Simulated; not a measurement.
How long does r²SCAN take for CsFe2Sb2?

The system is a crystal of composition CsFe2Sb2. A run at the r²SCAN level (5 atoms, 9×9×9 k mesh) finished in 1.9 min, on 1 thread of an Arm Neoverse V2, building on an earlier run.

Starting cell: 5 atoms, space group I4/mmm, edges of 9.717 Å, angles of 158.1°, 158.1° and 31.1°, 25.48 Å³ per atom. Relaxation of cell and atoms, computed with an electronic-structure code. Further output: populations. Settings: plane waves to 420 eV with PAW; a 14×14×14 k mesh; spin-polarised. PBE took 12 min on 1 thread of an Intel Xeon Platinum 8488C (Sapphire Rapids). Result: relaxed volume 25.65 Å³/atom, no gap, net moment 3.83 μB.

Another cell: 5 atoms, space group I4/mmm, edges of 4.087, 4.087 and 7.985 Å, angles of 75.2°, 75.2° and 90°, 24.87 Å³ per atom. Single point with forces, stress, bands on a path, DOS, Bader charges, populations and fields on a grid, computed with an electronic-structure code. Settings: plane waves to 500 eV with PAW; a 9×9×9 k mesh; no spin polarisation; started from an earlier run. r²SCAN took 1.9 min on 1 thread of an Arm Neoverse V2. Result: no gap, pressure −5.4 GPa, largest force 3.891 eV/Å.

The forces show that the atoms are well away from equilibrium.

The r²SCAN run was launched with:
    dft run input.yaml --threads 1 --pin off --max-ram 2560MiB --backend cpu --events-out ev --progress --plain --runs-dir out

Times are wall-clock times, each measured once on a host shared with other jobs, which makes it rough. The times of the program are those of a development build of December 2026. With spin, its times can include a search for a lower state. The results hold for the settings shown, and need not be converged.
